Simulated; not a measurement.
# Timings for CrSi32C31: PBEsol and HSE06

The system is a supercell of composition CrSi32C31 with a charge of −1 per cell. A run at the HSE06 level (64 atoms, 1×1×1 shifted k mesh) finished in 5.5 min, on 7 threads of an Arm Neoverse V2.

Starting cell: 64 atoms, edges of 8.714 Å, angles of 90°, 10.34 Å³ per atom. Relaxation of the atoms, run with an electronic-structure code. Further output: populations. Settings: plane waves to 420 eV with PAW; a 1×1×1 shifted k mesh; spin-polarised; symmetry off. PBEsol took 2.7 min on 7 threads of an Arm Neoverse V2. Result: gap 0.26 eV, net moment 1.00 μB.

Cell: 64 atoms, edges of 8.714 Å, angles of 90°, 10.34 Å³ per atom. Its atoms' positions may differ from those above. Single point with forces, populations and analysis of states, run with an electronic-structure code. Settings: plane waves to 420 eV with PAW; a 1×1×1 shifted k mesh; spin-polarised; symmetry off. HSE06 took 5.5 min on 7 threads of an Arm Neoverse V2. Result: largest force 0.740 eV/Å.

At one k point in this cell, the results of HSE06 may be off. The forces show that the atoms are well away from equilibrium.

The HSE06 run was launched with `dft run in.yaml --threads 7 --pin off --max-ram 13300MiB --runs-dir r --events-out ev --progress --plain`.

Each time is the wall time of a single run on a shared host, where other jobs can slow it. The program was a development build of December 2026, and later builds may differ in speed. With spin, its times can include a search for a lower state. Gaps lie between the cell's highest filled and lowest empty level on the k mesh. The 1×1×1 mesh is coarse, and a denser one would cost more. Results belong to these settings; their convergence is not shown here.
